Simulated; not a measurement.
# Rb2KMnF6 at 2 levels of theory: results, times and hardware

The system is a crystal of composition Rb2KMnF6. A relaxation of cell and atoms at the r²SCAN level (10 atoms, 8×8×8 k mesh) needed 9.3 min, on 1 thread of an Arm Neoverse V2. Every run below took under ten minutes.

Starting cell: 10 atoms, space group Fm-3m, edges of 6.383 Å, angles of 60°, 18.39 Å³ per atom. Relaxations of cell and atoms, computed with an electronic-structure code. Further output: populations and fields on a grid. Settings: an 8×8×8 k mesh; spin-polarised.
- PBE (plane waves to 420 eV with PAW): 3.3 min on 1 thread of an Arm Neoverse V1; relaxed volume 18.32 Å³/atom, no gap, net moment 4.00 μB
- r²SCAN (plane waves to 500 eV with PAW): 9.3 min on 1 thread of an Arm Neoverse V2; relaxed volume 17.30 Å³/atom, no gap, net moment 4.00 μB

No ratio is drawn from the two times, since the runs differ in hardware and settings.

The r²SCAN run was launched with `dft run input.yaml --threads 1 --pin off --max-ram 3072MiB --backend cpu --events-out ev --progress --plain --runs-dir out`.

Times are wall-clock times, each measured once on a host shared with other jobs, which makes it rough. The program was a development build of December 2026, and later builds may differ in speed. With spin, its times can include a search for a lower state. Some runs may not have reached the lowest state. The results hold for the settings shown, and need not be converged.
